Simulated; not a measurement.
# What r²SCAN and CCSD(T) cost for CBrSi2

CBrSi2 (SMILES BrC1=[Si]=[Si]1) has 4 atoms, and is taken here as neutral and with spin multiplicity 2. A run at the CCSD(T)/def2-SVP level (82 basis functions) finished in 39 s, on 1 thread of an Intel Xeon at 2.5 GHz (Skylake/Cascade Lake).

Neighbour distances: C–Br 1.88 Å, Si–Si 2.42 Å, Si–C 1.77 to 1.87 Å. Single points, computed with an electronic-structure code. Settings: unrestricted. Hardware for each run: 1 thread of an Intel Xeon at 2.5 GHz (Skylake/Cascade Lake).

| Method | Basis | Energy (hartree) | Correlation energy (hartree) | Dipole (D) | Wall time | Notes |
| --- | --- | --- | --- | --- | --- | --- |
| PBE0 | def2-TZVPD (180 functions) | −3190.58524 | – | 0.88 | 38 s | also forces |
| MP2 | def2-TZVPP (163 functions) | −3188.67975 | −0.61125 | – | 47 s | 20 frozen orbitals |
| CCSD(T) | def2-SVP (82 functions) | −3188.06057 | −0.55419 | – | 39 s | 20 frozen orbitals |

No ratio to PBE0/def2-TZVPD is drawn for MP2/def2-TZVPP or CCSD(T)/def2-SVP, since the runs differ in settings.

Another geometry was used too. Neighbour distances: C–Br 1.97 Å, Si–Si 2.44 Å, Si–C 1.82 Å. Single point, computed with an electronic-structure code. Settings: def2-SVP (82 functions); unrestricted; no search from other starts. r²SCAN-D4 took 7.5 s on 1 thread of an Intel Xeon at 2.5 GHz (Skylake/Cascade Lake). Result: energy −3190.53178 hartree.

The CCSD(T)/def2-SVP run was launched with `dft run input.yaml --threads 1 --pin off --max-ram 2610MiB --events-out events.jsonl --progress --plain --runs-dir runs`.

Times are wall-clock times, each measured once on a shared host, where other jobs can slow it. The program was a development build of December 2026, and later builds may differ in speed. Unless noted, its times include a search for a lower state from other starts. Results belong to these settings; their convergence is not shown here.
